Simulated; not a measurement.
# The cost of calculations on C3H10O4Zr

C3H10O4Zr has 18 atoms, and is taken here as neutral and with spin multiplicity 1. A run at the CCSD(T)/def2-SVP level (172 basis functions) finished in 2.2 min, on 8 threads of an Intel Xeon at 2.5 GHz (Skylake/Cascade Lake). Every run below took under five minutes.

Neighbour distances: Zr–O 1.93 to 1.96 Å, C–C 1.41 to 1.48 Å, O–H 0.95 to 0.96 Å, C–H 1.09 to 1.32 Å. No bond of normal length joins ZrH3O4 and C3H7, which come within 1.33 Å. The geometry comes from a search for a transition state. Single points, computed with an electronic-structure code. Settings: core potential. Hardware for each run: 8 threads of an Intel Xeon at 2.5 GHz (Skylake/Cascade Lake).

| Method | Basis | Energy (hartree) | Dipole (D) | Wall time | Notes |
| --- | --- | --- | --- | --- | --- |
| LDA | def2-TZVPP | −465.27449 | 1.33 | 8.5 s | also forces |
| PBE-D4 | def2-TZVPP | −468.19706 | 1.35 | 11 s | also forces |
| B97M-V | def2-TZVPP | −468.56296 | 1.55 | 34 s | also forces |
| r²SCAN-D4 | def2-TZVPP | −468.45792 | 1.49 | 16 s | also forces |
| B3LYP-D4 | def2-TZVPP | −468.69562 | 1.53 | 23 s | also forces |
| PBE0-D4 | def2-TZVPP | −468.16938 | 1.54 | 20 s | also forces |
| ωB97M-V | def2-TZVPP | −468.39974 | 1.59 | 35 s | also forces |
| B2PLYP | def2-TZVPP | −468.25750 | – | 25 s |  |
| MP2 | def2-TZVPP | −467.60429 | – | 20 s |  |
| CCSD(T) | def2-SVP (172 functions) | −466.76141 | – | 2.2 min |  |

With matching settings and hardware, r²SCAN-D4/def2-TZVPP took about 1.5 times as long as PBE-D4/def2-TZVPP, and ωB97M-V/def2-TZVPP about 3.2 times. No ratio to PBE-D4/def2-TZVPP is drawn for B2PLYP/def2-TZVPP, MP2/def2-TZVPP or CCSD(T)/def2-SVP, since the runs differ in settings.

The CCSD(T)/def2-SVP run was launched with `dft run input.yaml --threads 8 --pin off --max-ram 18432MiB --backend cpu --events-out ev --progress --plain --runs-dir out`.

Times are wall-clock times, each measured once on a shared host, where other jobs can slow it. The program was a development build of December 2026, and later builds may differ in speed. Unless noted, its times include a search for a lower state from other starts. Results belong to these settings; their convergence is not shown here.
